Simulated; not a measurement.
# CH4FOSn at 4 levels of theory: results, times and hardware

CH4FOSn has 8 atoms, and is taken here as neutral and with spin multiplicity 2. A run at the MP2/def2-SVP level (88 basis functions) finished in 1.9 s, on 1 thread of an Arm Neoverse V2.

Neighbour distances include: Sn–O 2.04 Å, C–F 1.40 Å, C–O 1.36 Å, Sn–H 1.74 to 1.75 Å. Single points, run with an electronic-structure code. Settings: def2-SVP (88 functions); unrestricted; core potential. Hardware for each run: 1 thread of an Arm Neoverse V2.
- PBE: 3.3 s; energy −429.43290 hartree
- HF: 1.6 s; energy −427.63748 hartree
- B3LYP: 4.8 s; energy −429.73766 hartree
- MP2 (7 frozen orbitals): 1.9 s; energy −428.24172 hartree, correlation energy −0.60424 hartree

No ratio to PBE is drawn for B3LYP or MP2, because of different settings or searches for a lower state.

The MP2 run was launched with `dft run input.yaml --threads 1 --pin off --max-ram 3480MiB --events-out events.jsonl --progress --plain --runs-dir runs`.

Each time is the wall time of a single run on a shared host, where other jobs can slow it. The program was a development build of December 2026, and later builds may differ in speed. Unless noted, its times include a search for a lower state from other starts. The results hold for the settings shown, and need not be converged.
